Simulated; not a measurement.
# How long does r²SCAN take for Li2TlH3?

The system is a crystal of composition Li2TlH3. A relaxation of cell and atoms at the r²SCAN+rVV10 level (6 atoms, 6×6×6 k mesh) took 25 s, on 2 threads of an AMD EPYC 7R13 (Zen 3). Every run below took under five minutes.

Starting cell: 6 atoms, space group R-3m, edges of 5.068 Å, angles of 68.1°, 17.99 Å³ per atom. Relaxation of cell and atoms, run with an electronic-structure code. Settings: plane waves to 500 eV with PAW; a 6×6×6 k mesh; no spin polarisation. r²SCAN+rVV10 took 25 s on 2 threads of an AMD EPYC 7R13 (Zen 3). Result: relaxed volume 18.88 Å³/atom, gap 0.77 eV.

Starting cell: 12 atoms, space group P1, edges of 9.990, 5.041 and 4.984 Å, angles of 68.3°, 69.1° and 68.2°, 17.44 Å³ per atom. Relaxation of cell and atoms, run with an electronic-structure code. Further output: fields on a grid. Settings: plane waves to 420 eV with PAW; a 2×4×4 k mesh; no spin polarisation. PBEsol took 1.9 min on one NVIDIA H100 GPU and 2 threads of an AMD EPYC 7R13 (Zen 3). Result: relaxed volume 13.92 Å³/atom, gap 0.70 eV.

The r²SCAN+rVV10 run was launched with `dft run input.yaml --threads 2 --pin off --max-ram 20275MiB --backend cpu --events-out ev --progress --plain --runs-dir out`.

Times are wall-clock times, each measured once on a shared host, where other jobs can slow it. Other jobs may have used the GPU too. The program was a development build of December 2026, and later builds may differ in speed. Gaps are read on the k mesh, which can miss the band edges. The results hold for the settings shown, and need not be converged.
